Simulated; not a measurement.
# Timings for MoH2SO2F2: HF and r²SCAN

MoH2SO2F2 has 8 atoms, and is taken here as neutral and with spin multiplicity 1. A run at the r²SCAN-D4/def2-SVP level (115 basis functions) finished in 3.3 s, on 2 threads of an Arm Neoverse V1.

Neighbour distances include: Mo–S 2.37 Å, Mo–F 1.86 Å, Mo–O 1.71 to 1.72 Å, S–F 1.69 Å. Single points, run with an electronic-structure code. Hardware for each run: 2 threads of an Arm Neoverse V1.

| Method | Basis | Energy (hartree) | HOMO–LUMO gap (eV) | Wall time | Notes |
| --- | --- | --- | --- | --- | --- |
| r²SCAN-D4 | def2-SVP (115 functions) | −817.21732 | 1.10 | 3.3 s | no search from other starts; core potential |
| HF | STO-3G (58 functions) | −4674.09032 | – | 0.70 s |  |

No ratio is drawn from the two times, since the runs differ in settings.

The r²SCAN-D4/def2-SVP run was launched with `dft run input.yaml --threads 2 --pin off --max-ram 5220MiB --events-out events.jsonl --progress --plain --runs-dir runs`.

Times are wall-clock times, each measured once on a shared host, where other jobs can slow it. The program was a development build of December 2026, and later builds may differ in speed. Unless noted, its times include a search for a lower state from other starts. The results hold for the settings shown, and need not be converged.
